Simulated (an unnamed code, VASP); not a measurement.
# Timings for LaSi23O48: PBE and more

The system is a supercell of composition LaSi23O48.

Cell: 72 atoms, edges of 10.042, 10.042 and 11.019 Å, angles of 90°, 90° and 120°, 13.36 Å³ per atom. Single points with forces, stress and populations, run with VASP 6.6.1. Settings: a 1×1×1 k mesh; spin-polarised; total moment held.
- PBE (plane waves to 520 eV with PAW (La, O, Si)): 20 min with 1 MPI rank on an Intel Xeon; pressure 1.3 GPa, largest force 0.096 eV/Å, net moment 1.00 μB
- r²SCAN (plane waves to 580 eV with PAW (La, O, Si); also fields on a grid): 27 min on one NVIDIA H100 GPU and 4 MPI ranks on an AMD EPYC 7R13 (Zen 3); pressure −3.9 GPa, largest force 0.366 eV/Å, net moment 1.00 μB

No cost ratio is given, since the runs differ in hardware and settings. The time of r²SCAN includes a first step with PBE, which took 11 min. A busy host probably lengthened the run of r²SCAN.

Another structure of this composition, at the start: 72 atoms, edges of 9.902, 9.902 and 10.886 Å, angles of 90°, 90° and 120°, 12.84 Å³ per atom. Relaxation of the atoms, computed with the unnamed code. Further output: populations and analysis of states. Settings: plane waves to 420 eV with PAW; a 1×1×1 shifted k mesh; spin-polarised; symmetry off; HSE06. Result: gap 0.82 eV, net moment 1.00 μB.

The HSE06 run was launched with `dft run in.yaml --threads 8 --pin off --max-ram 118750MiB --runs-dir r --events-out ev --progress --plain --backend cuda --devices 0, --max-vram 170GiB`.

Each time is the wall time of a single run on a shared host, where other jobs can slow it. Other jobs may have used the GPU too. Gaps lie between the cell's highest filled and lowest empty level on the k mesh. The 1×1×1 mesh is coarse, and a denser one would cost more. Results belong to these settings; their convergence is not shown here.
